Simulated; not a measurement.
CH5BGeSe: results and run times by method

CH5BGeSe has 9 atoms, and is taken here as neutral and with spin multiplicity 1. A run at the CCSD(T)/def2-TZVPP level (228 basis functions) took 47 s, on 4 threads of an Intel Xeon 6975P-C (Granite Rapids). Every run below took under a minute.

Neighbour distances include: Ge–Se 2.89 Å, C–Se 1.77 Å, B–Se 2.12 Å, Ge–C 2.00 Å. Single points, computed with an electronic-structure code. Each run used 4 threads of an Intel Xeon 6975P-C (Granite Rapids).

Method     Basis                       Energy (hartree)  Correlation energy (hartree)  HOMO–LUMO gap (eV)  Dipole (D)  Wall time  Notes
LDA        def2-TZVPP (228 functions)  −4537.23409       –                             2.05                –           0.75 s
BLYP-D4    def2-TZVPP (228 functions)  −4544.55510       –                             2.09                –           1.2 s
B97M-V     def2-TZVPP (228 functions)  −4543.67229       –                             2.49                –           3.5 s
r²SCAN-D4  def2-TZVPP (228 functions)  −4544.42360       –                             2.34                2.48        2.5 s      also forces
BHLYP-D4   def2-TZVPP (228 functions)  −4544.41414       –                             5.91                –           1.9 s
HSE06-D4   def2-TZVPP (228 functions)  −4543.85731       –                             3.18                –           2.0 s
PBE0-D4    def2-TZVPP (228 functions)  −4543.85853       –                             3.95                –           1.9 s
PBE-QIDH   def2-TZVPP (228 functions)  −4543.19600       –                             –                   –           3.7 s      20 frozen orbitals
MP2        def2-QZVPP (442 functions)  −4542.10741       −1.39499                      –                   –           16 s       20 frozen orbitals
RPA@PBE    def2-TZVPP (228 functions)  −4541.85520       −1.30726                      –                   –           3.0 s      20 frozen orbitals
CCSD(T)    def2-TZVPP (228 functions)  −4541.49811       −0.87737                      –                   –           47 s       20 frozen orbitals

On like hardware and at like settings, PBE-QIDH/def2-TZVPP took about 3.1 times as long as BLYP-D4/def2-TZVPP, RPA@PBE/def2-TZVPP about 2.5 times and CCSD(T)/def2-TZVPP about 39 times. No ratio to BLYP-D4/def2-TZVPP is drawn for r²SCAN-D4/def2-TZVPP or MP2/def2-QZVPP, since the runs differ in settings.

The CCSD(T)/def2-TZVPP run was launched with:
    dft run in.yaml --threads 4 --pin off --events-out ev --progress --plain --max-ram 10444MiB

Times are wall-clock times, each measured once on a host shared with other jobs, which makes it rough. The times of the program are those of a development build of December 2026. Unless noted, its times include a search for a lower state from other starts. Results belong to these settings; their convergence is not shown here.
